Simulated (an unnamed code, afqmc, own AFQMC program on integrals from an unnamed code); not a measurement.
BSiH2 at 13 levels of theory: results, times and hardware

BSiH2 has 4 atoms, and is taken here with a charge of +1 and with spin multiplicity 5, which need not be its ground state. A run at the CCSDT(Q)/cc-pVTZ level (92 basis functions) finished in 17 s in the unnamed code, on one NVIDIA H100 GPU and 2 threads of an AMD EPYC 7R13 (Zen 3).

Neighbour distances: B–Si 1.92 Å, Si–H 1.51 Å, B–H 1.19 Å. Single points, computed with the unnamed code.

Method    Basis                       Energy (hartree)  Correlation energy (hartree)  Wall time  Hardware                                            Notes
PBE       cc-pVTZ (92 functions)      −314.75907        –                             6.0 s      1 × NVIDIA H100 + 2 threads, AMD EPYC 7R13 (Zen 3)  unrestricted
r²SCAN    cc-pVTZ (92 functions)      −314.91226        –                             8.0 s      1 × NVIDIA H100 + 2 threads, AMD EPYC 7R13 (Zen 3)  unrestricted
HF        cc-pVTZ (92 functions)      −314.25473        –                             0.60 s     1 thread, AMD EPYC 7R13 (Zen 3)                     unrestricted
B3LYP     cc-pVTZ (92 functions)      −314.96837        –                             6.5 s      1 × NVIDIA H100 + 2 threads, AMD EPYC 7R13 (Zen 3)  unrestricted
PBE0      cc-pVTZ (92 functions)      −314.78831        –                             9.5 s      1 × NVIDIA H100 + 2 threads, AMD EPYC 7R13 (Zen 3)  unrestricted
ωB97M-V   cc-pVTZ (92 functions)      −314.89498        –                             7.5 s      1 × NVIDIA H100 + 2 threads, AMD EPYC 7R13 (Zen 3)  unrestricted
B2PLYP    cc-pVTZ (92 functions)      −314.79077        –                             5.5 s      1 × NVIDIA H100 + 2 threads, AMD EPYC 7R13 (Zen 3)  6 frozen orbitals; unrestricted
RPA@PBE   cc-pVTZ (92 functions)      −314.54996        −0.32512                      8.0 s      1 × NVIDIA H100 + 2 threads, AMD EPYC 7R13 (Zen 3)  6 frozen orbitals; unrestricted
CCSD(T)   cc-pVTZ (92 functions)      −314.42162        −0.16688                      12 s       1 × NVIDIA H100 + 2 threads, AMD EPYC 7R13 (Zen 3)  6 frozen orbitals; unrestricted
CCSD(T)   def2-QZVPP (187 functions)  −314.43537        −0.17363                      6.0 s      1 × NVIDIA H100 + 2 threads, AMD EPYC 7R13 (Zen 3)  6 frozen orbitals; unrestricted
CCSDT(Q)  cc-pVTZ (92 functions)      −314.42404        −0.16930                      17 s       1 × NVIDIA H100 + 2 threads, AMD EPYC 7R13 (Zen 3)  6 frozen orbitals; unrestricted
CCSDTQ    6-31G (26 functions)        −314.26492        −0.09126                      23 s       1 × NVIDIA H100 + 2 threads, AMD EPYC 7R13 (Zen 3)  6 frozen orbitals; unrestricted
full CI   6-31G (26 functions)        −314.26491        –                             12 s       1 × NVIDIA H100 + 2 threads, AMD EPYC 7R13 (Zen 3)  6 frozen orbitals; restricted open-shell

No ratio to PBE/cc-pVTZ is drawn for the higher levels, because of different settings or searches for a lower state. CCSDT(Q)/cc-pVTZ lies 2.42 millihartree below CCSD(T)/cc-pVTZ. The T1 diagnostic reaches 0.050, so coupled cluster is less dependable here than usual.

The geometry is the same as above. Single point, run with afqmc (an in-house AFQMC program). Settings: cc-pVTZ (92 functions); unrestricted; 8 correlated electrons; integrals made beforehand. AFQMC/HF (phaseless, with the HF trial state; statistical error 0.84 millihartree), on one NVIDIA H100 GPU and 2 threads of an AMD EPYC 7R13 (Zen 3). Result: energy −314.42128 hartree.

The CCSDT(Q)/cc-pVTZ run was launched with:
    dft run in.yaml --threads 2 --pin off --events-out ev --progress --plain --max-ram 24576MiB --backend cuda --devices 0, --max-vram 18GiB

Times are wall-clock times, each measured once on a shared host, where other jobs can slow it. Other jobs may have used the GPU too. The times of the unnamed code are those of a development build of December 2026. Unless noted, its times include a search for a lower state from other starts. The results hold for the settings shown, and need not be converged.
